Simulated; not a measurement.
# Timings for Mg2H3: PBE, CCSD(T) and more

Mg2H3 has 5 atoms, and is taken here as neutral and with spin multiplicity 2. A run at the CCSD(T)/def2-TZVPPD level (121 basis functions) finished in 22 s, on 4 threads of an Arm Neoverse V1, building on an earlier run.

Neighbour distances: Mg–H 1.78 to 1.85 Å. No bond of normal length joins Mg and MgH3, which come within 2.16 Å. Single points, run with an electronic-structure code. Settings: unrestricted. Hardware for each run: 4 threads of an Arm Neoverse V1.
- PBE-D4 (def2-TZVPD, 97 functions; no search from other starts; started from an earlier run): 1.1 s; energy −401.60403 hartree
- r²SCAN-D4 (def2-TZVPD, 97 functions; no search from other starts; started from an earlier run): 3.5 s; energy −401.80095 hartree
- PBE0-D4 (def2-TZVPD, 97 functions): 1.3 s; energy −401.64191 hartree
- CCSD(T) (def2-TZVPPD, 121 functions; 2 frozen orbitals; no search from other starts; started from an earlier run): 22 s; energy −401.33310 hartree, correlation energy −0.45471 hartree

No ratio to PBE-D4/def2-TZVPD is drawn for r²SCAN-D4/def2-TZVPD, PBE0-D4/def2-TZVPD or CCSD(T)/def2-TZVPPD, because of different settings or a start from an earlier run.

The CCSD(T)/def2-TZVPPD run was launched with `dft run in.yaml --threads 4 --pin off --events-out ev --progress --plain --max-ram 3916MiB`.

Times are wall-clock times, each measured once on a host shared with other jobs, which makes it rough. The times of the program are those of a development build of December 2026. Unless noted, its times include a search for a lower state from other starts. Results belong to these settings; their convergence is not shown here.
